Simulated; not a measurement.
# Timings for CH6BNS: PBE, CCSD(T) and more

CH6BNS (SMILES CB(N)S) has 10 atoms, and is taken here as neutral and with spin multiplicity 1. A run at the CCSD(T)/def2-SVP level (90 basis functions) took 21 s, on 1 thread of an Arm Neoverse V2. Every run below took under five minutes.

Neighbour distances include: B–S 1.83 Å, B–N 1.40 Å, B–C 1.57 Å, S–H 1.34 Å. Single points, run with an electronic-structure code. Settings: def2-SVP (90 functions). Each one ran with 1 thread of an Arm Neoverse V2.

| Method | Energy (hartree) | Correlation energy (hartree) | HOMO–LUMO gap (eV) | Wall time | Notes |
| --- | --- | --- | --- | --- | --- |
| PBE | −519.03990 | – | 5.77 | 6.0 s |  |
| SVWN5 | −516.88817 | – | 5.70 | 3.9 s |  |
| r²SCAN | −519.28345 | – | 6.56 | 12 s |  |
| HF | −517.90408 | – | 14.06 | 2.5 s |  |
| B3LYP | −519.40736 | – | 7.38 | 7.5 s |  |
| PBE0 | −519.09812 | – | 7.98 | 8.1 s |  |
| ωB97M-V | −519.29645 | – | 11.95 | 67 s |  |
| B2PLYP | −519.10289 | – | – | 11 s | 8 frozen orbitals |
| MP2 | −518.43736 | −0.53328 | – | 2.9 s | 8 frozen orbitals |
| RPA@PBE | −518.76467 | −0.89103 | – | 11 s | 8 frozen orbitals |
| CCSD(T) | −518.50336 | −0.59928 | – | 21 s | 8 frozen orbitals |

With matching settings and hardware, B2PLYP took about 1.8 times as long as PBE, MP2 about 0.48 times and RPA@PBE about 1.9 times. A ratio under one can come from fewer iterations or a quieter host. No ratio to PBE is drawn for CCSD(T), since the runs differ in settings. MP2 gives 89 % of the correlation energy of CCSD(T).

The CCSD(T) run was launched with `dft run molecule.yaml --threads 1 --pin off --max-ram 2610MiB --events-out events.jsonl --progress --plain --runs-dir runs`.

Times are wall-clock times, each measured once on a host shared with other jobs, which makes it rough. The program was a development build of December 2026, and later builds may differ in speed. Unless noted, its times include a search for a lower state from other starts. The results hold for the settings shown, and need not be converged.
